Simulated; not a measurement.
The cost of calculations on Ti2H4O6

Ti2H4O6 has 12 atoms, and is taken here with a charge of +1 and with spin multiplicity 2. A run at the PBE0-D4/def2-TZVP level (300 basis functions) needed 95 s, on 4 threads of an Arm Neoverse V2.

Neighbour distances include: Ti–Ti 2.73 Å, Ti–O 1.62 to 2.13 Å, O–O 1.48 Å, Ti–H 2.12 to 2.15 Å. Single points, computed with an electronic-structure code. Settings: def2-TZVP (300 functions); unrestricted; no search from other starts. Each one ran with 4 threads of an Arm Neoverse V2.

Method      Energy (hartree)  Wall time  Notes
PBE-D4      −2151.93566       14 s       started from an earlier run
PBE0-D4     −2151.87218       95 s
r²SCAN0-D4  −2152.33668       2.4 min    started from an earlier run

No ratio to PBE-D4 is drawn for PBE0-D4 or r²SCAN0-D4, because of different settings or a start from an earlier run.

The starting geometry is the same as above. Geometry optimisation, run with an electronic-structure code. Settings: def2-SVP (166 functions); unrestricted; no search from other starts. r²SCAN-D4 took 3.4 min on 4 threads of an Arm Neoverse V2. Result: energy −2151.81793 hartree.

The PBE0-D4/def2-TZVP run was launched with:
    dft run in.yaml --threads 4 --pin off --events-out ev --progress --plain --max-ram 4787MiB

Each time is the wall time of a single run on a shared host, where other jobs can slow it. The program was a development build of December 2026, and later builds may differ in speed. The results hold for the settings shown, and need not be converged.
